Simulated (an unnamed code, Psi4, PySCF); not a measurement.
# The cost of calculations on BF3

BF3 has 4 atoms, and is taken here as neutral and with spin multiplicity 1. A run at the CCSDT(Q)/cc-pVTZ level (120 basis functions) finished in 44 s in the unnamed code, on one NVIDIA H100 GPU and 5 threads of an AMD EPYC 7R13 (Zen 3).

Neighbour distances: B–F 1.32 Å. Single points, run with the unnamed code.

| Method | Basis | Energy (hartree) | Correlation energy (hartree) | HOMO–LUMO gap (eV) | Wall time | Hardware | Notes |
| --- | --- | --- | --- | --- | --- | --- | --- |
| PBE | cc-pVQZ (220 functions) | −324.39670 | – | 9.55 | 1.3 s | 1 × NVIDIA H100 + 5 threads, AMD EPYC 7R13 (Zen 3) |  |
| revPBE | cc-pVQZ (220 functions) | −324.60337 | – | – | 1.4 s | 1 × NVIDIA H100 + 5 threads, AMD EPYC 7R13 (Zen 3) |  |
| r²SCAN | cc-pVQZ (220 functions) | −324.58292 | – | – | 1.3 s | 1 × NVIDIA H100 + 5 threads, AMD EPYC 7R13 (Zen 3) |  |
| HF | cc-pVQZ (220 functions) | −323.35103 | – | – | 3.2 s | 1 thread, AMD EPYC 7R13 (Zen 3) | unrestricted |
| B3LYP | cc-pVQZ (220 functions) | −324.72528 | – | – | 1.5 s | 1 × NVIDIA H100 + 5 threads, AMD EPYC 7R13 (Zen 3) |  |
| PBE0 | cc-pVQZ (220 functions) | −324.39941 | – | 12.89 | 1.4 s | 1 × NVIDIA H100 + 5 threads, AMD EPYC 7R13 (Zen 3) |  |
| ωB97M-V | cc-pVQZ (220 functions) | −324.64358 | – | 17.11 | 1.8 s | 1 × NVIDIA H100 + 5 threads, AMD EPYC 7R13 (Zen 3) |  |
| B2PLYP | cc-pVQZ (220 functions) | −324.56927 | – | – | 1.8 s | 1 × NVIDIA H100 + 5 threads, AMD EPYC 7R13 (Zen 3) | 4 frozen orbitals |
| RPA@PBE | cc-pVQZ (220 functions) | −324.68690 | −1.38495 | – | 1.8 s | 1 × NVIDIA H100 + 5 threads, AMD EPYC 7R13 (Zen 3) | 4 frozen orbitals |
| CCSD(T) | cc-pVQZ (220 functions) | −324.29303 | −0.94200 | – | 2.1 s | 1 × NVIDIA H100 + 5 threads, AMD EPYC 7R13 (Zen 3) | 4 frozen orbitals |
| BCCD(T) | cc-pVQZ (220 functions) | −324.29332 | −0.94229 | – | 2.1 s | 1 × NVIDIA H100 + 5 threads, AMD EPYC 7R13 (Zen 3) | 4 frozen orbitals |
| CCSDT(Q) | cc-pVTZ (120 functions) | −324.19170 | −0.86733 | – | 44 s | 1 × NVIDIA H100 + 5 threads, AMD EPYC 7R13 (Zen 3) | 4 frozen orbitals |
| CCSDTQ | 6-31G (36 functions) | −323.50882 | −0.42350 | – | 20 s | 1 × NVIDIA H100 + 5 threads, AMD EPYC 7R13 (Zen 3) | 4 frozen orbitals |
| full CI | STO-3G (20 functions) | −318.77923 | – | – | 2.9 s | 1 thread, AMD EPYC 7R13 (Zen 3) | 4 frozen orbitals |

No ratio to PBE/cc-pVQZ is drawn for the higher levels, because of different hardware or settings or a GPU on a shared host.

Neighbour distances at the start: B–F 1.31 Å. Geometry optimisations, run with the unnamed code. Settings: cc-pV(T+d)Z (120 functions).

| Method | Energy (hartree) | Correlation energy (hartree) | Wall time | Hardware | Notes |
| --- | --- | --- | --- | --- | --- |
| PBE | −324.36663 | – | 1.6 s | 4 threads, Intel Xeon Platinum 8488C (Sapphire Rapids) |  |
| r²SCAN | −324.55614 | – | 4.9 s | 4 threads, Intel Xeon at 2.7 GHz |  |
| B3LYP | −324.69635 | – | 3.8 s | 4 threads, Intel Xeon at 2.7 GHz |  |
| B2PLYP | −324.51943 | – | 4.1 s | 4 threads, Intel Xeon 6975P-C (Granite Rapids) | 4 frozen orbitals |
| MP2 | −324.16650 | −0.84104 | 4.6 s | 4 threads, AMD EPYC 7R43 (Zen 3) | 4 frozen orbitals |
| CCSD(T) | −324.19096 | −0.86527 | 2.0 min | 8 threads, Arm Neoverse N1 | 4 frozen orbitals |

No ratio to PBE is drawn for the higher levels, since the runs differ in hardware.

Neighbour distances: B–F 1.31 Å. Single points, run with Psi4 1.11. Settings: aug-cc-pVDZ (92 functions). Each run used 1 thread of an Intel Xeon at 2.5 GHz (Skylake/Cascade Lake).

| Method | Energy (hartree) | Correlation energy (hartree) | HOMO–LUMO gap (eV) | Notes |
| --- | --- | --- | --- | --- |
| PBE | −324.26927 | – | 9.26 | also forces |
| r²SCAN | −324.45333 | – | 10.50 | also forces |
| HF | −323.22272 | – | 19.42 | also forces |
| TPSSh | −324.58271 | – | 10.65 | also forces |
| B2PLYP | −324.37201 | – | – | 4 frozen orbitals; density fitting for correlation |
| MP2 | −323.90468 | −0.68196 | – | 4 frozen orbitals |
| MP3 | −323.90133 | −0.67861 | – | 4 frozen orbitals |
| CCSD(T) | −323.92609 | −0.70337 | – | 4 frozen orbitals |

MP2 gives 97 % of the correlation energy of CCSD(T).

Neighbour distances: B–F 1.31 Å. Single points, computed with PySCF 2.14.0 (with in-house routines). Settings: def2-TZVP (124 functions); density fitting. Each run used 1 thread of an Arm Neoverse V1.

| Method | Energy (hartree) | HOMO–LUMO gap (eV) |
| --- | --- | --- |
| PBE-D3(BJ) | −324.38588 | 9.66 |
| r²SCAN-D3(BJ) | −324.57292 | 10.82 |
| HF | −323.34402 | 20.79 |
| PBE0-D3(BJ) | −324.39061 | 12.68 |

No ratio to PBE-D3(BJ) is drawn for r²SCAN-D3(BJ) or PBE0-D3(BJ), because of different settings or a very short run.

The CCSDT(Q)/cc-pVTZ run was launched with `dft run in.yaml --threads 5 --pin off --events-out ev --progress --plain --max-ram 125184MiB --backend cuda --devices 0, --max-vram 75GiB`.

Each time is the wall time of a single run on a shared host, where other jobs can slow it. The unnamed code was a development build of December 2026, and later builds may differ in speed. Unless noted, its times include a search for a lower state from other starts. Results belong to these settings; their convergence is not shown here.
